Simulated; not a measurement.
C2H3NSi: results and run times by method

C2H3NSi (SMILES C=C1N=[SiH]1) has 7 atoms, and is taken here as neutral and with spin multiplicity 1. A geometry optimisation at the PBE0-D4/def2-TZVP level (148 basis functions) finished in 64 s, on 2 threads of an Arm Neoverse V2. Every run below took under five minutes.

Neighbour distances at the start include: Si–N 1.67 Å, Si–C 1.81 Å, C–N 1.47 Å, C–C 1.31 Å. Geometry optimisation, run with an electronic-structure code. Settings: def2-TZVP (148 functions). PBE0-D4 took 64 s on 2 threads of an Arm Neoverse V2. Result: energy −421.96955 hartree, dipole 1.01 D.

Neighbour distances at the start include: Si–N 1.79 Å, Si–C 1.80 Å, C–N 1.29 Å, C–C 1.48 Å. Geometry optimisation, run with an electronic-structure code. Settings: def2-SVP (75 functions). PBE-D4 took 28 s on 2 threads of an Arm Neoverse V1. Result: energy −421.69746 hartree, dipole 1.27 D.

The PBE0-D4/def2-TZVP run was launched with:
    dft run in.yaml --threads 2 --pin off --events-out ev --progress --plain --max-ram 4352MiB

Times are wall-clock times, each measured once on a host shared with other jobs, which makes it rough. The times of the program are those of a development build of December 2026. Unless noted, its times include a search for a lower state from other starts. The results hold for the settings shown, and need not be converged.
